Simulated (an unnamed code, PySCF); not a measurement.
# Timings for C4H5NS: CCSD(T) and more

C4H5NS (SMILES Cc1ccsn1) has 11 atoms, and is taken here as neutral and with spin multiplicity 1. A run at the CCSD(T)/def2-SVP level (113 basis functions) took 12 s in the unnamed code, on 2 threads of an Intel Xeon.

Neighbour distances include: N–S 1.63 Å, C–S 1.72 Å, C–N 1.31 Å, C–C 1.36 to 1.49 Å. NMR calculations, computed with PySCF 2.14.0 (with in-house routines). Settings: density fitting. Each one ran with 1 thread of an Arm Neoverse N1.
- B97-D (6-311+G(2d,p), 200 functions): mean C shielding 71.9 ppm, mean H shielding 27.37 ppm, HOMO–LUMO gap 4.58 eV
- PBE0 (pcSseg-1, 134 functions; also field gradients and fields on a grid): mean C shielding 67.8 ppm, mean H shielding 26.93 ppm, HOMO–LUMO gap 6.60 eV

Another geometry was used too. Neighbour distances include: N–S 1.68 Å, C–S 1.72 Å, C–N 1.33 Å, C–C 1.38 to 1.50 Å. Single points, run with the unnamed code. Each one ran with 2 threads of an Intel Xeon.
- MP2 (def2-TZVPP, 267 functions; 10 frozen orbitals): 9.3 s; energy −607.45623 hartree, correlation energy −1.02726 hartree
- CCSD(T) (def2-SVP, 113 functions; 10 frozen orbitals): 12 s; energy −606.95907 hartree, correlation energy −0.91000 hartree

No ratio is drawn from the two times, since the runs differ in settings.

Another geometry was used too. Neighbour distances include: N–S 1.63 Å, C–S 1.71 Å, C–N 1.31 Å, C–C 1.36 to 1.49 Å. Single point, run with the unnamed code. Settings: def2-SVP (113 functions); no search from other starts. r²SCAN-D4 took 1.7 s on 2 threads of an Intel Xeon. Result: energy −607.93698 hartree.

The CCSD(T)/def2-SVP run was launched with `dft run input.yaml --threads 2 --pin off --max-ram 4350MiB --events-out events.jsonl --progress --plain --runs-dir runs`.

Times are wall-clock times, each measured once on a shared host, where other jobs can slow it. The times of the unnamed code are those of a development build of December 2026. Unless noted, its times include a search for a lower state from other starts. The results hold for the settings shown, and need not be converged.
